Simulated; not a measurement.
# The cost of calculations on FeO4

FeO4 has 5 atoms, and is taken here as neutral and with spin multiplicity 1. A run at the CCSD(T)/def2-TZVPP level (188 basis functions) finished in 4.1 min, on 4 threads of an AMD EPYC 7571, building on an earlier run. Every run below took under five minutes.

Neighbour distances: Fe–O 1.55 Å. Single points, run with an electronic-structure code. Settings: no search from other starts. Each one ran with 4 threads of an AMD EPYC 7571.

| Method | Basis | Energy (hartree) | Correlation energy (hartree) | HOMO–LUMO gap (eV) | Wall time | Notes |
| --- | --- | --- | --- | --- | --- | --- |
| LDA | def2-TZVP (169 functions) | −1560.13271 | – | 1.83 | 1.5 s | started from an earlier run |
| BLYP-D4 | def2-TZVP (169 functions) | −1564.72972 | – | 1.83 | 3.0 s | started from an earlier run |
| B97M-V | def2-TZVP (169 functions) | −1564.20723 | – | 1.99 | 9.0 s | started from an earlier run |
| r²SCAN-D4 | def2-TZVP (169 functions) | −1564.46909 | – | 1.97 | 5.5 s | started from an earlier run |
| HF | STO-3G (38 functions) | −1543.72774 | – | 12.89 | 0.90 s |  |
| HSE06-D4 | def2-TZVP (169 functions) | −1563.93868 | – | 2.98 | 4.3 s | started from an earlier run |
| PBE0-D4 | def2-TZVP (169 functions) | −1563.95574 | – | 3.76 | 3.9 s | started from an earlier run |
| r²SCANh-D4 | def2-TZVP (169 functions) | −1564.36252 | – | 2.71 | 6.5 s | started from an earlier run |
| B2PLYP | def2-TZVP (169 functions) | −1564.36196 | – | – | 7.5 s | 9 frozen orbitals; started from an earlier run |
| MP2 | def2-TZVP (169 functions) | −1563.43502 | −2.24288 | – | 34 s | 9 frozen orbitals; started from an earlier run |
| RPA@PBE | def2-TZVP (169 functions) | −1563.78269 | −2.70086 | – | 7.5 s | 9 frozen orbitals; started from an earlier run |
| CCSD(T) | def2-TZVPP (188 functions) | −1563.34557 | −2.14353 | – | 4.1 min | 9 frozen orbitals; started from an earlier run |

No ratio to LDA/def2-TZVP is drawn for the higher levels, because of different settings or a start from an earlier run. The T1 diagnostic reaches 0.083, so coupled cluster is less dependable here than usual.

The CCSD(T)/def2-TZVPP run was launched with `dft run in.yaml --threads 4 --pin off --events-out ev --progress --plain --max-ram 3916MiB`.

Times are wall-clock times, each measured once on a shared host, where other jobs can slow it. The program was a development build of December 2026, and later builds may differ in speed. Results belong to these settings; their convergence is not shown here.
